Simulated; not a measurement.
# Si12NO24 at 2 levels of theory: results, times and hardware

The system is a supercell of composition Si12NO24 with a charge of +1 per cell. A run at the HSE06 level (37 atoms, 1×1×1 shifted k mesh) took 6.6 s, on one NVIDIA H100 GPU and 4 threads of an AMD EPYC 7R13 (Zen 3). Every run below took under a minute.

Cell: 37 atoms, edges of 9.902, 9.902 and 5.443 Å, angles of 90°, 90° and 120°, 12.49 Å³ per atom. Single points with forces, populations and analysis of states, computed with an electronic-structure code. Settings: a 1×1×1 shifted k mesh; no spin polarisation; symmetry off.
- r²SCAN (plane waves to 500 eV with PAW): 14 s on 4 threads of an AMD EPYC 7R13 (Zen 3); gap 1.49 eV, largest force 0.263 eV/Å
- HSE06 (plane waves to 420 eV with PAW): 6.6 s on one NVIDIA H100 GPU and 4 threads of an AMD EPYC 7R13 (Zen 3); gap 3.12 eV, largest force 1.404 eV/Å

No cost ratio is given, since the runs differ in hardware and settings.

The HSE06 run was launched with `dft run in.yaml --threads 4 --pin off --max-ram 42750MiB --runs-dir r --events-out ev --progress --plain --backend cuda --devices 0, --max-vram 37GiB`.

Times are wall-clock times, each measured once on a host shared with other jobs, which makes it rough. Other jobs may have used the GPU too. The times of the program are those of a development build of December 2026. Gaps lie between the cell's highest filled and lowest empty level on the k mesh. The 1×1×1 mesh is coarse, and a denser one would cost more. The results hold for the settings shown, and need not be converged.
